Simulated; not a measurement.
# The cost of calculations on Cd7ZnTe8

The system is a periodic cell of composition Cd7ZnTe8. A run at the HSE06 level (64 atoms, 1×1×1 shifted k mesh) finished in 2.1 min, on one NVIDIA H100 GPU and 4 threads of an AMD EPYC 7R13 (Zen 3).

Cell: 64 atoms, space group P1, edges of 12.870 Å, angles of 90°, 33.31 Å³ per atom. Single point with forces, populations and analysis of states, computed with an electronic-structure code. Settings: plane waves to 420 eV with PAW; a 1×1×1 shifted k mesh; no spin polarisation; symmetry off. HSE06 took 2.1 min on one NVIDIA H100 GPU and 4 threads of an AMD EPYC 7R13 (Zen 3). Result: gap 2.65 eV, largest force 0.083 eV/Å.

Starting cell: 64 atoms, space group P1, edges of 12.877 Å, angles of 90°, 33.36 Å³ per atom. Relaxation of the atoms and part of the cell, computed with an electronic-structure code. Further output: populations and fields on a grid. Settings: plane waves to 420 eV with PAW; a 1×1×1 shifted k mesh; no spin polarisation; symmetry off. PBEsol took 17 s on one NVIDIA H100 GPU and 4 threads of an AMD EPYC 7R13 (Zen 3). Result: relaxed volume 33.31 Å³/atom, gap 1.73 eV.

The HSE06 run was launched with `dft run in.yaml --threads 4 --pin off --max-ram 42750MiB --runs-dir r --events-out ev --progress --plain --backend cuda --devices 0, --max-vram 37GiB`.

Times are wall-clock times, each measured once on a host shared with other jobs, which makes it rough. Other jobs may have used the GPU too. The times of the program are those of a development build of December 2026. Gaps are read on the k mesh, which can miss the band edges. The results hold for the settings shown, and need not be converged.
